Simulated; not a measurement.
# MgH8O12Cl2: results and run times by method

The system is a periodic cell of composition MgH8O12Cl2. A run at the r²SCAN level (23 atoms, 3×3×4 k mesh) finished in 32 s, on 1 thread of an Intel Xeon Platinum 8488C (Sapphire Rapids). Every run below took under a minute.

Cell: 23 atoms, space group C2/m, edges of 6.997, 6.997 and 5.936 Å, angles of 108.2°, 108.2° and 69.8°, 10.97 Å³ per atom. Single points with forces, stress, populations and field gradients, run with an electronic-structure code. Settings: a 3×3×4 k mesh; no spin polarisation. Hardware for each run: 1 thread of an Intel Xeon Platinum 8488C (Sapphire Rapids).
- PBE (plane waves to 550 eV with PAW; also fields on a grid): 28 s; gap 5.37 eV, pressure 0.9 GPa, largest force 0.018 eV/Å
- r²SCAN (plane waves to 500 eV with PAW): 32 s; gap 6.04 eV, pressure −3.2 GPa, largest force 0.790 eV/Å

No cost ratio is given, since the runs differ in settings.

The r²SCAN run was launched with `dft run input.yaml --threads 1 --pin off --max-ram 3072MiB --backend cpu --events-out ev --progress --plain --runs-dir out`.

Each time is the wall time of a single run on a shared host, where other jobs can slow it. The times of the program are those of a development build of December 2026. Gaps are read on the k mesh, which can miss the band edges. Results belong to these settings; their convergence is not shown here.
